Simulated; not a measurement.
# What HF and r²SCAN cost for Si3PH5

Si3PH5 (SMILES [SiH2]=P#[Si][SiH3]) has 9 atoms, and is taken here as neutral and with spin multiplicity 1. A run at the r²SCAN-D4/def2-SVP level (97 basis functions) took 2.0 s, on 2 threads of an Arm Neoverse V1. Every run below took under ten seconds.

Neighbour distances: Si–P 2.09 to 2.25 Å, Si–Si 2.32 Å, Si–H 1.46 to 1.48 Å. Single points, run with an electronic-structure code. Hardware for each run: 2 threads of an Arm Neoverse V1.

| Method | Basis | Energy (hartree) | Wall time | Notes |
| --- | --- | --- | --- | --- |
| r²SCAN-D4 | def2-SVP (97 functions) | −1212.25898 | 2.0 s | no search from other starts |
| HF | STO-3G (41 functions) | −1196.49109 | 0.18 s |  |

No cost ratio is given, since the runs differ in settings.

The r²SCAN-D4/def2-SVP run was launched with `dft run input.yaml --threads 2 --pin off --max-ram 4350MiB --events-out events.jsonl --progress --plain --runs-dir runs`.

Each time is the wall time of a single run on a shared host, where other jobs can slow it. The times of the program are those of a development build of December 2026. Unless noted, its times include a search for a lower state from other starts. The results hold for the settings shown, and need not be converged.
